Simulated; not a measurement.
The cost of calculations on C8Hf

C8Hf has 9 atoms, and is taken here with a charge of −1 and with spin multiplicity 2. A run at the RPA@PBE/def2-TZVPD level (339 basis functions) needed 68 s, on 4 threads of an Arm Neoverse N1, building on an earlier run. Every run below took under five minutes.

Neighbour distances: Hf–C 2.09 to 2.23 Å, C–C 1.26 to 1.33 Å. Single points, computed with an electronic-structure code. Settings: def2-TZVPD (339 functions); unrestricted; no search from other starts; core potential; started from an earlier run. Each run used 4 threads of an Arm Neoverse N1.

Method     Energy (hartree)  Correlation energy (hartree)  Wall time  Notes
BLYP-D4    −352.62596        –                             19 s
PBE-D4     −352.34510        –                             19 s       also forces
r²SCAN-D4  −352.53374        –                             38 s
HSE06-D4   −352.27418        –                             49 s
LC-ωPBE    −352.37551        –                             66 s
PBE0-D4    −352.28972        –                             58 s
MP2        −351.58664        −1.35652                      1.7 min    8 frozen orbitals
RPA@PBE    −352.33628        −2.23980                      68 s       8 frozen orbitals

No ratio to PBE-D4 is drawn for the higher levels, since the runs differ in settings. ⟨S²⟩ of the unrestricted determinant reaches 2.23, against 0.75 for a pure spin state.

The RPA@PBE run was launched with:
    dft run in.yaml --threads 4 --pin off --events-out ev --progress --plain --max-ram 4787MiB

Each time is the wall time of a single run on a host shared with other jobs, which makes it rough. The times of the program are those of a development build of December 2026. Results belong to these settings; their convergence is not shown here.
